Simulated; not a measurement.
# C3H9F3GaP at 9 levels of theory: results, times and hardware

C3H9F3GaP has 17 atoms, and is taken here as neutral and with spin multiplicity 1. A run at the CCSD(T)/def2-SVP level (179 basis functions) needed 3.6 min, on 4 threads of an Intel Xeon at 2.5 GHz, building on an earlier run. Every run below took under five minutes.

Neighbour distances: Ga–C 1.99 to 2.00 Å, P–F 1.61 to 1.65 Å, C–H 1.11 Å. No bond of normal length joins C3H9Ga and PF3, which come within 2.53 Å. Single points, computed with an electronic-structure code. Settings: no search from other starts; started from an earlier run. Hardware for each run: 4 threads of an Intel Xeon at 2.5 GHz.

| Method | Basis | Energy (hartree) | Correlation energy (hartree) | HOMO–LUMO gap (eV) | Dipole (D) | Wall time | Notes |
| --- | --- | --- | --- | --- | --- | --- | --- |
| PBE-D4 | def2-TZVP (325 functions) | −2684.88822 | – | 4.01 | 1.41 | 12 s | also forces |
| r²SCAN-D4 | def2-TZVP (325 functions) | −2685.54939 | – | 4.48 | – | 17 s |  |
| HF | def2-TZVP (325 functions) | −2681.43757 | – | 12.62 | – | 19 s |  |
| PBE0-D4 | def2-TZVP (325 functions) | −2684.96886 | – | 6.16 | – | 21 s |  |
| ωB97M-V | def2-TZVP (325 functions) | −2685.51310 | – | 10.45 | – | 44 s |  |
| ωB97X-V | def2-TZVP (325 functions) | −2685.41472 | – | 10.74 | – | 39 s |  |
| MP2 | def2-TZVP (325 functions) | −2683.09307 | −1.65547 | – | – | 27 s | 20 frozen orbitals |
| RPA@PBE | def2-TZVP (325 functions) | −2683.92217 | −2.60485 | – | – | 30 s | 20 frozen orbitals |
| CCSD(T) | def2-SVP (179 functions) | −2681.96798 | −1.42762 | – | – | 3.6 min | 20 frozen orbitals |

No ratio to PBE-D4/def2-TZVP is drawn for the higher levels, since the runs differ in settings.

The CCSD(T)/def2-SVP run was launched with `dft run in.yaml --threads 4 --pin off --events-out ev --progress --plain --max-ram 4787MiB`.

Times are wall-clock times, each measured once on a host shared with other jobs, which makes it rough. The times of the program are those of a development build of December 2026. Results belong to these settings; their convergence is not shown here.
